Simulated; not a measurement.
# What PBE and CCSDT(Q) cost for SiSe

SiSe has 2 atoms, and is taken here with a charge of +1 and with spin multiplicity 4, which need not be its ground state. A run at the CCSDT(Q)/cc-pVTZ level (77 basis functions) finished in 2.0 min, on 1 thread of an Arm Neoverse V1. Every run below took under five minutes.

Neighbour distances: Si–Se 2.31 Å. Single points, computed with an electronic-structure code. Settings: cc-pVTZ (77 functions); unrestricted. Each run used 1 thread of an Arm Neoverse V1.

| Method | Energy (hartree) | Correlation energy (hartree) | Wall time | Notes |
| --- | --- | --- | --- | --- |
| BLYP | −2690.70892 | – | 23 s |  |
| PBE | −2690.15416 | – | 15 s |  |
| r²SCAN | −2690.61988 | – | 50 s | also forces |
| HF | −2688.47102 | – | 8.0 s |  |
| B3LYP | −2690.71138 | – | 29 s |  |
| PBE0 | −2690.25388 | – | 16 s | also forces |
| ωB97M-V | −2690.50832 | – | 68 s | also forces |
| B2PLYP | −2690.12431 | – | 22 s | 19 frozen orbitals |
| RPA@PBE | −2688.77918 | −0.34530 | 21 s | 19 frozen orbitals |
| CCSD(T) | −2688.66912 | −0.20530 | 32 s | 19 frozen orbitals; also forces |
| CCSDT(Q) | −2688.67594 | −0.21212 | 2.0 min | 19 frozen orbitals |

No ratio to PBE is drawn for the higher levels, because of different settings or searches for a lower state. Some correlated runs don't start from the lowest Hartree–Fock determinant. CCSDT(Q) lies 6.82 millihartree below CCSD(T).

The CCSDT(Q) run was launched with `dft run in.yaml --threads 1 --pin off --events-out ev --progress --plain --max-ram 2393MiB`.

Times are wall-clock times, each measured once on a host shared with other jobs, which makes it rough. The program was a development build of December 2026, and later builds may differ in speed. Unless noted, its times include a search for a lower state from other starts. The results hold for the settings shown, and need not be converged.
